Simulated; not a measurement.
# RbTe: results and run times by method

The system is a crystal of composition RbTe. A relaxation of cell and atoms at the r²SCAN+rVV10 level (12 atoms, 6×6×4 k mesh) finished in 3.8 min, on 4 threads of an Arm Neoverse V1.

Starting cell: 12 atoms, space group P-62m, edges of 9.908, 9.908 and 6.449 Å, angles of 90°, 90° and 120°, 45.69 Å³ per atom. Relaxation of cell and atoms, computed with an electronic-structure code. Settings: plane waves to 500 eV with PAW; a 6×6×4 k mesh; no spin polarisation. r²SCAN+rVV10 took 3.8 min on 4 threads of an Arm Neoverse V1. Result: relaxed volume 46.73 Å³/atom, gap 0.72 eV.

Starting cell: 12 atoms, space group P-62m, edges of 9.990, 9.990 and 6.728 Å, angles of 90°, 90° and 120°, 48.45 Å³ per atom. Relaxation of cell and atoms, computed with an electronic-structure code. Further output: fields on a grid. Settings: plane waves to 420 eV with PAW; a 6×6×6 k mesh; no spin polarisation. PBE took 12 min on 1 thread of an Arm Neoverse V2. Result: relaxed volume 49.21 Å³/atom, gap 0.45 eV.

The r²SCAN+rVV10 run was launched with `dft run input.yaml --threads 4 --pin off --max-ram 4608MiB --backend cpu --events-out ev --progress --plain --runs-dir out`.

Each time is the wall time of a single run on a host shared with other jobs, which makes it rough. The program was a development build of December 2026, and later builds may differ in speed. Gaps are read on the k mesh, which can miss the band edges. The results hold for the settings shown, and need not be converged.
